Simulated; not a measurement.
# How long does r²SCAN take for CaAs3?

The system is a crystal of composition CaAs3. A relaxation of cell and atoms at the r²SCAN level (4 atoms, 4×4×4 k mesh) took 19 s, on 1 thread of a virtual AMD Turin (Zen 5). Every run below took under a minute.

Starting cell: 4 atoms, space group Fm-3m, edges of 5.172 Å, angles of 60°, 24.46 Å³ per atom. Relaxations of cell and atoms, run with an electronic-structure code. Settings: a 4×4×4 k mesh; no spin polarisation.

| Method | Basis | Relaxed volume (Å³/atom) | Gap (eV) | Wall time | Hardware |
| --- | --- | --- | --- | --- | --- |
| PBE | PAW, 420 eV | 21.86 | none | 3.8 s | 1 thread, Intel Xeon 6975P-C (Granite Rapids) |
| r²SCAN | PAW, 500 eV | 21.63 | none | 19 s | 1 thread, virtual AMD Turin (Zen 5) |

No cost ratio is given, since the runs differ in hardware and settings.

The r²SCAN run was launched with `dft run input.yaml --threads 1 --pin off --max-ram 3072MiB --backend cpu --events-out ev --progress --plain --runs-dir out`.

Times are wall-clock times, each measured once on a host shared with other jobs, which makes it rough. The times of the program are those of a development build of December 2026. The results hold for the settings shown, and need not be converged.
